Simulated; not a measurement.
# CsPbBr3: results and run times by method

The system is a periodic cell of composition CsPbBr3. A run at the HSE06 level (40 atoms, 1×1×1 k mesh) needed 51 s, on one NVIDIA H100 GPU and 2 threads of an AMD EPYC 7R13 (Zen 3).

Cell: 40 atoms, space group P1, edges of 11.763 Å, angles of 90°, 40.69 Å³ per atom. Single points with forces, populations and analysis of states, computed with an electronic-structure code. Settings: a 1×1×1 k mesh; no spin polarisation.

| Method | Basis | Gap (eV) | Largest force (eV/Å) | Wall time | Hardware | Notes |
| --- | --- | --- | --- | --- | --- | --- |
| PBEsol | PAW, 420 eV | 1.36 | 0.523 | 35 s | 2 threads, AMD EPYC 7R13 (Zen 3) | also stress and fields on a grid |
| r²SCAN | PAW, 500 eV | 1.88 | 0.557 | 93 s | 2 threads, AMD EPYC 7R13 (Zen 3) |  |
| HSE06 | PAW, 420 eV | 2.21 | 0.548 | 51 s | 1 × NVIDIA H100 + 2 threads, AMD EPYC 7R13 (Zen 3) |  |

No ratio to PBEsol is drawn for r²SCAN or HSE06, since the runs differ in hardware or settings. From PBEsol to HSE06 the gap goes from 1.36 to 2.21 eV. The forces show that the atoms are well away from equilibrium.

The HSE06 run was launched with `dft run in.yaml --threads 2 --pin off --max-ram 20900MiB --runs-dir r --events-out ev --progress --plain --backend cuda --devices 0, --max-vram 18GiB`.

Times are wall-clock times, each measured once on a shared host, where other jobs can slow it. Other jobs may have used the GPU too. The times of the program are those of a development build of December 2026. Gaps are read on the k mesh, which can miss the band edges. The results hold for the settings shown, and need not be converged.
